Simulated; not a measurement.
# The cost of calculations on Si48C48F

The system is a supercell of composition Si48C48F with a charge of −1 per cell. A run at the HSE06 level (97 atoms, 1×1×1 shifted k mesh) needed 27 s, on one NVIDIA GB300 GPU and 8 threads of an Arm Neoverse V2. Every run below took under a minute.

Cell: 97 atoms, edges of 9.234, 10.663 and 10.076 Å, angles of 90°, 10.23 Å³ per atom. Single points with forces, populations and analysis of states, run with an electronic-structure code. Settings: a 1×1×1 shifted k mesh; no spin polarisation; symmetry off.
- LDA (plane waves to 420 eV with PAW): 3.3 s on one NVIDIA H100 GPU and 4 threads of an AMD EPYC 7R13 (Zen 3); gap 2.68 eV, largest force 0.115 eV/Å
- PBE (plane waves to 420 eV with PAW): 3.6 s on one NVIDIA H100 GPU and 4 threads of an AMD EPYC 7R13 (Zen 3); gap 2.74 eV, largest force 0.063 eV/Å
- r²SCAN (plane waves to 500 eV with PAW): 6.2 s on one NVIDIA H100 GPU and 4 threads of an AMD EPYC 7R13 (Zen 3); gap 3.15 eV, largest force 0.217 eV/Å
- HSE06 (plane waves to 420 eV with PAW): 27 s on one NVIDIA GB300 GPU and 8 threads of an Arm Neoverse V2; gap 3.72 eV, largest force 0.230 eV/Å
- PBE0 (plane waves to 420 eV with PAW): 28 s on one NVIDIA H100 GPU and 4 threads of an AMD EPYC 7R13 (Zen 3); gap 4.47 eV, largest force 0.232 eV/Å

No ratio to PBE is drawn for r²SCAN, HSE06 or PBE0, because of different hardware or settings or a GPU on a shared host. The gap is 0.98 eV wider with HSE06 than with PBE.

The HSE06 run was launched with `dft run in.yaml --threads 8 --pin off --max-ram 118750MiB --runs-dir r --events-out ev --progress --plain --backend cuda --devices 0,`.

Times are wall-clock times, each measured once on a shared host, where other jobs can slow it. Other jobs may have used the GPU too. The times of the program are those of a development build of December 2026. Gaps lie between the cell's highest filled and lowest empty level on the k mesh. The results hold for the settings shown, and need not be converged.
